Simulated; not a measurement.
# NSO2F: results and run times by method

NSO2F has 5 atoms, and is taken here with a charge of +1 and with spin multiplicity 2. A run at the r²SCAN-D4/def2-SVP level (74 basis functions) finished in 3.9 s, on 1 thread of an Arm Neoverse V1. Every run below took under ten seconds.

Neighbour distances: S–F 1.60 Å, S–O 1.40 Å, N–S 2.19 Å, N–O 1.12 Å. Single points, computed with an electronic-structure code. Settings: unrestricted. Hardware for each run: 1 thread of an Arm Neoverse V1.
- r²SCAN-D4 (def2-SVP, 74 functions; no search from other starts): 3.9 s; energy −702.23159 hartree
- HF (STO-3G, 29 functions): 1.9 s; energy −692.18353 hartree

No cost ratio is given, since the runs differ in settings. ⟨S²⟩ of the unrestricted determinant reaches 1.20, against 0.75 for a pure spin state.

The r²SCAN-D4/def2-SVP run was launched with `dft run input.yaml --threads 1 --pin off --max-ram 2610MiB --events-out events.jsonl --progress --plain --runs-dir runs`.

Times are wall-clock times, each measured once on a host shared with other jobs, which makes it rough. The times of the program are those of a development build of December 2026. Unless noted, its times include a search for a lower state from other starts. The results hold for the settings shown, and need not be converged.
